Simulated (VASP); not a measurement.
How long does r²SCAN take for Ta2CS2?

The system is a slab of composition Ta2CS2. A run at the r²SCAN level (5 atoms, 12×12×1 k mesh) took 22 min in VASP, with 1 MPI rank on an AMD EPYC (Zen 5).

Cell: 5 atoms, edges of 3.258, 3.258 and 36.320 Å, angles of 90°, 90° and 120°. Single points with forces and stress, run with VASP 6.6.1. Settings: a 12×12×1 k mesh; no spin polarisation.

Method      Basis                      Gap (eV)  Largest force (eV/Å)  Wall time  Hardware                      Notes
PBE-D3(BJ)  PAW (C, S, Ta_pv), 520 eV  none      0.026                 6.8 min    1 MPI rank, AMD EPYC (Zen 3)  also fields on a grid
r²SCAN      PAW (C, S, Ta_pv), 580 eV  none      0.235                 22 min     1 MPI rank, AMD EPYC (Zen 5)

No cost ratio is given, since the runs differ in hardware and settings. The time of r²SCAN includes a first step with PBE, which took 4.7 min.

Each step of the r²SCAN run was launched with:
    mpirun -np 1 vasp_std > vasp.out

Each time is the wall time of a single run on a host shared with other jobs, which makes it rough. Results belong to these settings; their convergence is not shown here.
